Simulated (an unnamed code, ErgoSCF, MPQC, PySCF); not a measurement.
# What LDA and CCSD(T) cost for MgClF

MgClF (SMILES [F][Mg][Cl]) has 3 atoms, and is taken here as neutral and with spin multiplicity 1. A run at the CCSD(T)/def2-QZVPP level (190 basis functions) took 11 s in the unnamed code, on 4 threads of an Arm Neoverse V1.

Neighbour distances: Mg–Cl 2.17 Å, Mg–F 1.74 Å. Single points, run with the unnamed code. Each run used 4 threads of an Arm Neoverse V1.

| Method | Basis | Energy (hartree) | Correlation energy (hartree) | HOMO–LUMO gap (eV) | Dipole (D) | Wall time | Notes |
| --- | --- | --- | --- | --- | --- | --- | --- |
| LDA | def2-TZVPP (105 functions) | −757.25067 | – | 5.07 | – | 0.30 s |  |
| BLYP-D4 | def2-TZVPP (105 functions) | −760.32640 | – | 4.95 | – | 0.45 s |  |
| B97M-V | def2-TZVPP (105 functions) | −760.12202 | – | 5.62 | – | 2.1 s |  |
| r²SCAN-D4 | def2-TZVPP (105 functions) | −760.22756 | – | 6.00 | 0.04 | 1.7 s | also forces |
| HSE06-D4 | def2-TZVPP (105 functions) | −759.95330 | – | 6.50 | – | 0.60 s |  |
| PBE0-D4 | def2-TZVPP (105 functions) | −759.97056 | – | 7.26 | – | 0.50 s |  |
| r²SCANh-D4 | def2-TZVPP (105 functions) | −760.21824 | – | 6.72 | – | 1.1 s |  |
| PBE-QIDH | def2-TZVPP (105 functions) | −759.84376 | – | – | – | 0.85 s | 7 frozen orbitals |
| RPA@PBE | def2-TZVPP (105 functions) | −759.69429 | −0.97098 | – | – | 0.90 s | 7 frozen orbitals |
| CCSD(T) | def2-TZVPP (105 functions) | −759.42811 | −0.67442 | – | – | 1.5 s | 7 frozen orbitals |
| CCSD(T) | def2-QZVPP (190 functions) | −759.54655 | −0.76452 | – | – | 11 s | 7 frozen orbitals |

With matching settings and hardware, r²SCANh-D4/def2-TZVPP took about 0.55 times as long as B97M-V/def2-TZVPP, and CCSD(T)/def2-TZVPP about 0.72 times. A ratio under one can come from fewer iterations or a quieter host. No ratio to B97M-V/def2-TZVPP is drawn for the other higher levels, because of different settings or a very short run.

Neighbour distances: Mg–Cl 2.17 Å, Mg–F 1.74 Å. Single points, computed with PySCF 2.14.0. Settings: def2-TZVPP (105 functions); density fitting. Each one ran with 4 threads of an Arm Neoverse V2.

| Method | Energy (hartree) | Correlation energy (hartree) | Notes |
| --- | --- | --- | --- |
| PBE-QIDH | −759.83200 | – | 8 frozen orbitals |
| MP2 | −759.35838 | −0.60474 | 8 frozen orbitals |
| CCSD(T) | −759.39453 | −0.64089 | 8 frozen orbitals |

No ratio to PBE-QIDH is drawn for MP2 or CCSD(T), because of a very short run. MP2 gives 94 % of the correlation energy of CCSD(T).

Another geometry was used too. Neighbour distances: Mg–Cl 2.10 Å, Mg–F 1.70 Å. Single points with forces, computed with MPQC 2.3.1. Settings: started from an earlier run. Hardware for each run: 1 thread of an Arm Neoverse V1.

| Method | Basis | Energy (hartree) | HOMO–LUMO gap (eV) |
| --- | --- | --- | --- |
| BP86 | 6-311G** (70 functions) | −760.34987 | 5.61 |
| PBE0 | def2-SVP (50 functions) | −759.61236 | 7.54 |

The geometry is the same as just above. Single points, run with ErgoSCF 3.8. Each one ran with 1 thread of an Arm Neoverse V1.

| Method | Basis | Energy (hartree) | Dipole (D) |
| --- | --- | --- | --- |
| BLYP | def2-SVPD (71 functions) | −759.97790 | 0.19 |
| B3LYP | 6-31G* (50 functions) | −760.25210 | 0.23 |

The CCSD(T)/def2-QZVPP run was launched with `dft run in.yaml --threads 4 --pin off --events-out ev --progress --plain --max-ram 10444MiB`.

Each time is the wall time of a single run on a host shared with other jobs, which makes it rough. The unnamed code was a development build of December 2026, and later builds may differ in speed. Unless noted, its times include a search for a lower state from other starts. The results hold for the settings shown, and need not be converged.
